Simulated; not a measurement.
# The cost of calculations on Si6PO16

The system is a supercell of composition Si6PO16 with a charge of −1 per cell. A run at the HSE06 level (23 atoms, 1×1×1 shifted k mesh) took 30 s, on 8 threads of an Arm Neoverse V2, building on an earlier run.

Cell: 23 atoms, edges of 8.726, 8.726 and 7.186 Å, angles of 65.7°, 65.7° and 48.6°, 15.93 Å³ per atom. Single points with forces, run with an electronic-structure code. Settings: a 1×1×1 shifted k mesh; spin-polarised; total moment held. Each run used 8 threads of an Arm Neoverse V2.

| Method | Basis | Gap (eV) | Largest force (eV/Å) | Net moment (μB) | Wall time | Notes |
| --- | --- | --- | --- | --- | --- | --- |
| PBE | PAW (an earlier set), 550 eV | 0.79 | 0.021 | 2.00 | 4.5 s |  |
| r²SCAN | PAW (an earlier set), 500 eV | 1.26 | 0.867 | 2.00 | 6.5 s |  |
| HSE06 | PAW (an earlier set), 420 eV | 2.16 | 1.218 | 2.00 | 30 s | started from an earlier run; also populations, field gradients and analysis of states |

No ratio to PBE is drawn for r²SCAN or HSE06, since the runs differ in settings. At one k point in this cell, the results of HSE06 may be off.

The HSE06 run was launched with `dft run input.yaml --threads 8 --pin off --max-ram 19783MiB --backend cpu --events-out ev --progress --plain --runs-dir out`.

Times are wall-clock times, each measured once on a shared host, where other jobs can slow it. The program was a development build of December 2026, and later builds may differ in speed. With spin, its times can include a search for a lower state. Gaps lie between the cell's highest filled and lowest empty level on the k mesh. The 1×1×1 mesh is coarse, and a denser one would cost more. Results belong to these settings; their convergence is not shown here.
